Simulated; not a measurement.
What LDA and CCSD(T) cost for B2PH3SO

B2PH3SO (SMILES B1OBSP1) has 8 atoms, and is taken here as neutral and with spin multiplicity 1. A run at the CCSD(T)/def2-TZVPP level (219 basis functions) finished in 1.9 min, on 2 threads of an Arm Neoverse V1. Every run below took under five minutes.

Neighbour distances include: P–S 2.14 Å, B–S 1.80 Å, B–P 1.93 Å, B–O 1.36 to 1.38 Å. Single points, run with an electronic-structure code. Each one ran with 2 threads of an Arm Neoverse V1.

Method        Basis                       Energy (hartree)  Correlation energy (hartree)  HOMO–LUMO gap (eV)  Dipole (D)  Wall time  Notes
LDA           def2-TZVPP (219 functions)  −862.73913        –                             3.79                –           1.9 s
BLYP-D4       def2-TZVPP (219 functions)  −866.44559        –                             3.91                –           3.4 s
B97M-V        def2-TZVPP (219 functions)  −866.28383        –                             4.50                –           16 s
r²SCAN-D4     def2-TZVPP (219 functions)  −866.34891        –                             4.42                0.89        8.5 s      also forces
CAM-B3LYP-D4  def2-TZVPP (219 functions)  −866.43341        –                             8.30                –           5.5 s
HSE06-D4      def2-TZVPP (219 functions)  −866.03631        –                             5.16                –           4.9 s
PBE0-D4       def2-TZVPP (219 functions)  −866.05777        –                             5.94                –           4.7 s
B2PLYP        def2-TZVPP (219 functions)  −866.11972        –                             –                   –           8.5 s      13 frozen orbitals
MP2           def2-QZVPP (401 functions)  −865.27470        −0.79786                      –                   –           28 s       13 frozen orbitals
RPA@PBE       def2-TZVPP (219 functions)  −865.62377        −1.23805                      –                   –           7.5 s      13 frozen orbitals
CCSD(T)       def2-TZVPP (219 functions)  −865.26965        −0.81947                      –                   –           1.9 min    13 frozen orbitals

On like hardware and at like settings, B2PLYP/def2-TZVPP took about 4.5 times as long as LDA/def2-TZVPP, RPA@PBE/def2-TZVPP about 3.9 times and CCSD(T)/def2-TZVPP about 59 times. No ratio to LDA/def2-TZVPP is drawn for r²SCAN-D4/def2-TZVPP or MP2/def2-QZVPP, since the runs differ in settings.

The CCSD(T)/def2-TZVPP run was launched with:
    dft run in.yaml --threads 2 --pin off --events-out ev --progress --plain --max-ram 4352MiB

Times are wall-clock times, each measured once on a host shared with other jobs, which makes it rough. The program was a development build of December 2026, and later builds may differ in speed. Unless noted, its times include a search for a lower state from other starts. Results belong to these settings; their convergence is not shown here.
